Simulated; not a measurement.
CuSi2H5: results and run times by method

CuSi2H5 has 8 atoms, and is taken here as neutral and with spin multiplicity 1. A run at the CCSD(T)/def2-TZVP level (149 basis functions) finished in 56 s, on 1 thread of an Intel Xeon Platinum 8375C (Ice Lake). Every run below took under a minute.

Neighbour distances: Cu–Si 2.14 to 2.20 Å, Si–Si 2.44 Å, Cu–H 1.64 Å, Si–H 1.49 to 1.66 Å. Single points, computed with an electronic-structure code. Each run used 1 thread of an Intel Xeon Platinum 8375C (Ice Lake).

Method   Basis                       Energy (hartree)  Correlation energy (hartree)  HOMO–LUMO gap (eV)  Dipole (D)  Wall time  Notes
PBE0     def2-TZVPD (179 functions)  −2222.00318       –                             4.03                2.00        12 s       also forces
CCSD(T)  def2-TZVP (149 functions)   −2220.58704       −0.93208                      –                   –           56 s       15 frozen orbitals

No ratio is drawn from the two times, since the runs differ in settings.

The CCSD(T)/def2-TZVP run was launched with:
    dft run input.yaml --threads 1 --pin off --max-ram 2610MiB --events-out events.jsonl --progress --plain --runs-dir runs

Times are wall-clock times, each measured once on a host shared with other jobs, which makes it rough. The program was a development build of December 2026, and later builds may differ in speed. Unless noted, its times include a search for a lower state from other starts. The results hold for the settings shown, and need not be converged.
